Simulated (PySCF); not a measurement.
# Timings for GeSi3NH11: OLYP, PBE0 and more

GeSi3NH11 (SMILES [SiH3][GeH2][N]([SiH3])[SiH3]) has 16 atoms, and is taken here as neutral and with spin multiplicity 1. An NMR calculation at the PBE0/pcSseg-1 level (185 basis functions) took 25 s in PySCF, on 1 thread of an Arm Neoverse V1. Every run below took under a minute.

Neighbour distances include: Ge–Si 2.34 Å, Ge–N 1.86 Å, Si–N 1.73 Å, Ge–H 1.52 Å. NMR calculations, run with PySCF 2.14.0 (with in-house routines). Settings: density fitting.
- OLYP (pcSseg-0, 95 functions): 11 s on 1 thread of an Arm Neoverse V2; mean H shielding 28.90 ppm, HOMO–LUMO gap 4.72 eV
- revPBE (3-21G, 92 functions; continuum solvent, tetrahydrofuran): 8.1 s on 1 thread of an Arm Neoverse V1; mean H shielding 28.51 ppm, HOMO–LUMO gap 4.73 eV
- PBE0 (pcSseg-1, 185 functions): 25 s on 1 thread of an Arm Neoverse V1; mean H shielding 27.14 ppm, HOMO–LUMO gap 6.65 eV

No ratio to OLYP/pcSseg-0 is drawn for PBE0/pcSseg-1, since the runs differ in hardware and settings.

Each time is the wall time of a single run on a shared host, where other jobs can slow it. The results hold for the settings shown, and need not be converged.
